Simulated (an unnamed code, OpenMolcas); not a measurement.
# C2H2F3I at 2 levels of theory: results, times and hardware

C2H2F3I has 8 atoms, and is taken here with a charge of +1 and with spin multiplicity 2. A run at the r²SCAN0/ANO-RCC-VDZP level (123 basis functions) needed 1.8 min in OpenMolcas, on 1 thread of an Arm Neoverse V2.

Neighbour distances: C–I 2.13 Å, C–F 1.34 Å, C–C 1.51 Å, C–H 1.09 Å. Single point, computed with OpenMolcas 26.06. Settings: ANO-RCC-VDZP (123 functions); unrestricted; DKH2. r²SCAN0 took 1.8 min on 1 thread of an Arm Neoverse V2. Result: energy −7490.60794 hartree.

Another geometry was used too. Neighbour distances: C–I 2.12 Å, C–F 1.33 to 1.34 Å, C–C 1.51 Å, C–H 1.09 Å. Single point with forces, computed with the unnamed code. Settings: STO-3G (54 functions); unrestricted; SVWN5. Result: energy −7215.43805 hartree.

The r²SCAN0/ANO-RCC-VDZP run was launched with `pymolcas job.inp > job.log`.

Times are wall-clock times, each measured once on a host shared with other jobs, which makes it rough. The unnamed code was a development build of December 2026. The results hold for the settings shown, and need not be converged.
